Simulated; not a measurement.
# How long does r²SCAN take for C4H4Li?

C4H4Li (SMILES [CH]12[Li]34<-[CH]15[CH]3[CH]->425) has 9 atoms, and is taken here as neutral and with spin multiplicity 2. A run at the r²SCAN-D4/def2-SVP level (85 basis functions) needed 3.3 s, on 2 threads of an Intel Xeon at 2.7 GHz. Every run below took under ten seconds.

Neighbour distances: C–C 1.48 to 1.55 Å, Li–C 2.02 to 2.35 Å, C–H 1.08 to 1.09 Å. Single points, run with an electronic-structure code. Settings: unrestricted. Each one ran with 2 threads of an Intel Xeon at 2.7 GHz.

| Method | Basis | Energy (hartree) | Wall time | Notes |
| --- | --- | --- | --- | --- |
| r²SCAN-D4 | def2-SVP (85 functions) | −161.98602 | 3.3 s | no search from other starts |
| HF | STO-3G (29 functions) | −159.09720 | 0.31 s |  |

No cost ratio is given, since the runs differ in settings.

The r²SCAN-D4/def2-SVP run was launched with `dft run input.yaml --threads 2 --pin off --max-ram 4350MiB --events-out events.jsonl --progress --plain --runs-dir runs`.

Times are wall-clock times, each measured once on a shared host, where other jobs can slow it. The times of the program are those of a development build of December 2026. Unless noted, its times include a search for a lower state from other starts. Results belong to these settings; their convergence is not shown here.
